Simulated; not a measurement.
# How long does HSE06 take for Si127C128P?

The system is a supercell of composition Si127C128P with a charge of +1 per cell. A run at the HSE06 level (256 atoms, 1×1×1 shifted k mesh) finished in 3.0 min, on one NVIDIA GB200 GPU and 8 threads of an Arm Neoverse V2. Every run below took under five minutes.

Cell: 256 atoms, edges of 12.312, 10.663 and 20.152 Å, angles of 90°, 10.33 Å³ per atom. Single point with forces, populations and analysis of states, computed with an electronic-structure code. Settings: plane waves to 420 eV with PAW; a 1×1×1 shifted k mesh; no spin polarisation; symmetry off. HSE06 took 3.0 min on one NVIDIA GB200 GPU and 8 threads of an Arm Neoverse V2. Result: gap 3.47 eV, largest force 0.027 eV/Å.

Starting cell: 256 atoms, edges of 12.312, 10.663 and 20.152 Å, angles of 90°, 10.33 Å³ per atom. Its atoms' positions may differ from those above. Relaxation of the atoms, run with an electronic-structure code. Further output: populations. Settings: plane waves to 420 eV with PAW; a 1×1×1 shifted k mesh; no spin polarisation; symmetry off. PBEsol took 11 s on one NVIDIA GB200 GPU and 8 threads of an Arm Neoverse V2. Result: gap 2.42 eV.

The HSE06 run was launched with `dft run in.yaml --threads 8 --pin off --max-ram 118750MiB --runs-dir r --events-out ev --progress --plain --backend cuda --devices 0, --max-vram 170GiB`.

Each time is the wall time of a single run on a shared host, where other jobs can slow it. Other jobs may have used the GPU too. The times of the program are those of a development build of December 2026. Gaps lie between the cell's highest filled and lowest empty level on the k mesh. The results hold for the settings shown, and need not be converged.
